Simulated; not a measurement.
H2F at 2 levels of theory: results, times and hardware

H2F has 3 atoms, and is taken here as neutral and with spin multiplicity 2. A run at the ωB97X-V/aug-cc-pVTZ level (92 basis functions) took 3.4 s, on 1 thread of an Arm Neoverse V2. Every run below took under a minute.

Neighbour distances: H–H 0.75 Å. No bond of normal length joins F and H2, which come within 1.11 Å. Single point with forces, run with an electronic-structure code. Settings: aug-cc-pVTZ (92 functions); unrestricted. ωB97X-V took 3.4 s on 1 thread of an Arm Neoverse V2. Result: energy −100.90689 hartree, dipole 1.58 D.

Neighbour distances at the start: H–H 0.70 Å. No bond of normal length joins H2 and F, which come within 2.17 Å. Geometry optimisation, computed with an electronic-structure code. Settings: def2-TZVP (43 functions); unrestricted. BLYP took 10 s on 1 thread of an Arm Neoverse V1. Result: energy −100.97766 hartree, dipole 2.17 D.

The ωB97X-V/aug-cc-pVTZ run was launched with:
    dft run input.yaml --threads 1 --pin off --max-ram 2560MiB --backend cpu --events-out ev --progress --plain --runs-dir out

Times are wall-clock times, each measured once on a shared host, where other jobs can slow it. The times of the program are those of a development build of December 2026. Unless noted, its times include a search for a lower state from other starts. The results hold for the settings shown, and need not be converged.
